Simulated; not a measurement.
What HF and r²SCAN cost for CH6CuSbSi

CH6CuSbSi has 10 atoms, and is taken here as neutral and with spin multiplicity 1. A run at the r²SCAN-D4/def2-SVP level (119 basis functions) took 6.0 s, on 2 threads of an Intel Xeon at 2.5 GHz (Skylake/Cascade Lake).

Neighbour distances include: Cu–Sb 2.60 Å, Si–Sb 2.60 Å, Cu–C 2.01 Å, Si–C 1.90 Å. Single points, computed with an electronic-structure code. Each run used 2 threads of an Intel Xeon at 2.5 GHz (Skylake/Cascade Lake).

Method     Basis                     Energy (hartree)  Wall time  Notes
r²SCAN-D4  def2-SVP (119 functions)  −2211.61700       6.0 s      no search from other starts; core potential
HF         STO-3G (65 functions)     −8198.21069       33 s

No ratio is drawn from the two times, since the runs differ in settings.

The r²SCAN-D4/def2-SVP run was launched with:
    dft run input.yaml --threads 2 --pin off --max-ram 4350MiB --events-out events.jsonl --progress --plain --runs-dir runs

Times are wall-clock times, each measured once on a host shared with other jobs, which makes it rough. The times of the program are those of a development build of December 2026. Unless noted, its times include a search for a lower state from other starts. The results hold for the settings shown, and need not be converged.
